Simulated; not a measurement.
# What HF and r²SCAN cost for C2H5Ga

C2H5Ga has 8 atoms, and is taken here as neutral and with spin multiplicity 1. A run at the r²SCAN-D4/def2-SVP level (85 basis functions) needed 4.2 s, on 2 threads of an AMD EPYC (Zen 3). Every run below took under ten seconds.

Neighbour distances: C–C 1.33 Å, C–H 1.08 Å. No bond of normal length joins C2H4, Ga and H, which come within 1.97 Å. Single points, computed with an electronic-structure code. Each one ran with 2 threads of an AMD EPYC (Zen 3).
- r²SCAN-D4 (def2-SVP, 85 functions; no search from other starts): 4.2 s; energy −2003.62712 hartree
- HF (STO-3G, 33 functions): 3.9 s; energy −1978.39702 hartree

No cost ratio is given, since the runs differ in settings. A busy host probably lengthened the run of HF/STO-3G.

The r²SCAN-D4/def2-SVP run was launched with `dft run input.yaml --threads 2 --pin off --max-ram 4350MiB --events-out events.jsonl --progress --plain --runs-dir runs`.

Times are wall-clock times, each measured once on a shared host, where other jobs can slow it. The times of the program are those of a development build of December 2026. Unless noted, its times include a search for a lower state from other starts. The results hold for the settings shown, and need not be converged.
